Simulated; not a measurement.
# Timings for C4H7NSi: r²SCAN, CCSD(T) and more

C4H7NSi (SMILES NC1=CC=C[SiH2]1) has 13 atoms, and is taken here as neutral and with spin multiplicity 1. A run at the CCSD(T)/def2-SVP level (123 basis functions) finished in 7.5 s, on 2 threads of an Intel Xeon 6975P-C (Granite Rapids). Every run below took under ten seconds.

Neighbour distances include: Si–C 1.86 to 1.91 Å, C–N 1.37 Å, C–C 1.36 to 1.47 Å, Si–H 1.49 to 1.50 Å. Single points, computed with an electronic-structure code. Each one ran with 2 threads of an Intel Xeon 6975P-C (Granite Rapids).
- MP2 (def2-TZVPP, 295 functions; 10 frozen orbitals): 7.2 s; energy −499.94292 hartree, correlation energy −0.96371 hartree
- CCSD(T) (def2-SVP, 123 functions; 10 frozen orbitals): 7.5 s; energy −499.51550 hartree, correlation energy −0.87338 hartree

No ratio is drawn from the two times, since the runs differ in settings.

Another geometry was used too. Neighbour distances include: Si–C 1.87 to 1.91 Å, C–N 1.37 Å, C–C 1.35 to 1.44 Å, Si–H 1.46 to 1.47 Å. Single point, run with an electronic-structure code. Settings: def2-SVP (123 functions); no search from other starts. r²SCAN-D4 took 1.3 s on 2 threads of an Intel Xeon 6975P-C (Granite Rapids). Result: energy −500.44594 hartree, HOMO–LUMO gap 2.90 eV.

The CCSD(T)/def2-SVP run was launched with `dft run input.yaml --threads 2 --pin off --max-ram 5220MiB --events-out events.jsonl --progress --plain --runs-dir runs`.

Times are wall-clock times, each measured once on a host shared with other jobs, which makes it rough. The program was a development build of December 2026, and later builds may differ in speed. Unless noted, its times include a search for a lower state from other starts. The results hold for the settings shown, and need not be converged.
